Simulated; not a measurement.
# What PBE and CCSD(T) cost for PdN2H8

PdN2H8 has 11 atoms, and is taken here as neutral and with spin multiplicity 1. A run at the CCSD(T)/def2-TZVP level (150 basis functions) needed 47 s, on 4 threads of an Arm Neoverse V1, building on an earlier run. Every run below took under a minute.

Neighbour distances: Pd–N 2.05 Å, Pd–H 1.65 Å, N–H 1.02 Å. Single points, computed with an electronic-structure code. Settings: no search from other starts.

| Method | Basis | Energy (hartree) | Correlation energy (hartree) | HOMO–LUMO gap (eV) | Dipole (D) | Wall time | Hardware | Notes |
| --- | --- | --- | --- | --- | --- | --- | --- | --- |
| LDA | def2-TZVP (150 functions) | −241.11372 | – | 2.99 | – | 0.81 s | 4 threads, Arm Neoverse V1 | core potential; started from an earlier run |
| PBE-D4 | def2-TZVP (150 functions) | −242.16324 | – | 3.05 | 0.02 | 1.6 s | 4 threads, Arm Neoverse V1 | core potential; started from an earlier run; also forces |
| r²SCAN-D4 | def2-TZVP (150 functions) | −242.26361 | – | 3.59 | – | 2.6 s | 4 threads, Arm Neoverse V1 | core potential; started from an earlier run |
| HF | STO-3G (45 functions) | −5001.42016 | – | 12.03 | – | 0.45 s | 2 threads, Intel Xeon Platinum 8375C (Ice Lake) |  |
| HSE06-D4 | def2-TZVP (150 functions) | −242.12663 | – | 4.18 | – | 1.8 s | 4 threads, Arm Neoverse V1 | core potential; started from an earlier run |
| PBE0-D4 | def2-TZVP (150 functions) | −242.13475 | – | 4.94 | – | 1.6 s | 4 threads, Arm Neoverse V1 | core potential; started from an earlier run |
| r²SCANh-D4 | def2-TZVP (150 functions) | −242.23436 | – | 4.29 | – | 3.0 s | 4 threads, Arm Neoverse V1 | core potential; started from an earlier run |
| B2PLYP | def2-TZVP (150 functions) | −242.02461 | – | – | – | 4.6 s | 2 threads, Intel Xeon Platinum 8375C (Ice Lake) | 2 frozen orbitals; core potential; started from an earlier run |
| RPA@PBE | def2-TZVP (150 functions) | −242.03747 | −1.48960 | – | – | 3.5 s | 4 threads, Arm Neoverse V1 | 2 frozen orbitals; core potential; started from an earlier run |
| CCSD(T) | def2-TZVP (150 functions) | −241.64359 | −1.03864 | – | – | 47 s | 4 threads, Arm Neoverse V1 | 2 frozen orbitals; core potential; started from an earlier run |

No ratio to PBE-D4/def2-TZVP is drawn for the higher levels, since the runs differ in hardware or settings.

The CCSD(T)/def2-TZVP run was launched with `dft run in.yaml --threads 4 --pin off --events-out ev --progress --plain --max-ram 3916MiB`.

Times are wall-clock times, each measured once on a host shared with other jobs, which makes it rough. The program was a development build of December 2026, and later builds may differ in speed. Results belong to these settings; their convergence is not shown here.
